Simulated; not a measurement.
# What LDA and CCSD(T) cost for Ta2S4

Ta2S4 has 6 atoms, and is taken here with a charge of +1 and with spin multiplicity 2. A run at the CCSD(T)/def2-SVP level (136 basis functions) took 2.9 min, on 4 threads of an Arm Neoverse V2, building on an earlier run. Every run below took under five minutes.

Neighbour distances: Ta–Ta 3.10 Å, Ta–S 2.15 to 2.35 Å. Single points, computed with an electronic-structure code. Settings: unrestricted; core potential. Each run used 4 threads of an Arm Neoverse V2.

| Method | Basis | Energy (hartree) | Correlation energy (hartree) | Wall time | Notes |
| --- | --- | --- | --- | --- | --- |
| LDA | def2-TZVP (228 functions) | −1701.17989 | – | 3.5 s | no search from other starts; started from an earlier run |
| revPBE-D4 | def2-TZVP (228 functions) | −1706.70060 | – | 8.0 s | no search from other starts; started from an earlier run |
| B97M-V | def2-TZVP (228 functions) | −1706.42424 | – | 31 s | no search from other starts; started from an earlier run |
| r²SCAN-D4 | def2-TZVP (228 functions) | −1706.78883 | – | 21 s | no search from other starts; started from an earlier run |
| PBE0-D4 | def2-TZVP (228 functions) | −1706.25232 | – | 17 s | no search from other starts; started from an earlier run |
| PBE-QIDH | def2-mTZVPP (180 functions) | −1705.53680 | – | 42 s | 20 frozen orbitals |
| MP2 | def2-TZVP (228 functions) | −1704.24777 | −1.36008 | 15 s | 20 frozen orbitals; no search from other starts; started from an earlier run |
| CCSD(T) | def2-SVP (136 functions) | −1703.43994 | −1.14350 | 2.9 min | 20 frozen orbitals; no search from other starts; started from an earlier run |

No ratio to LDA/def2-TZVP is drawn for the higher levels, because of different settings or a start from an earlier run. ⟨S²⟩ of the unrestricted determinant reaches 1.28, against 0.75 for a pure spin state. The T1 diagnostic reaches 0.060, so coupled cluster is less dependable here than usual.

The CCSD(T)/def2-SVP run was launched with `dft run in.yaml --threads 4 --pin off --events-out ev --progress --plain --max-ram 4787MiB`.

Each time is the wall time of a single run on a host shared with other jobs, which makes it rough. The times of the program are those of a development build of December 2026. Unless noted, its times include a search for a lower state from other starts. Results belong to these settings; their convergence is not shown here.
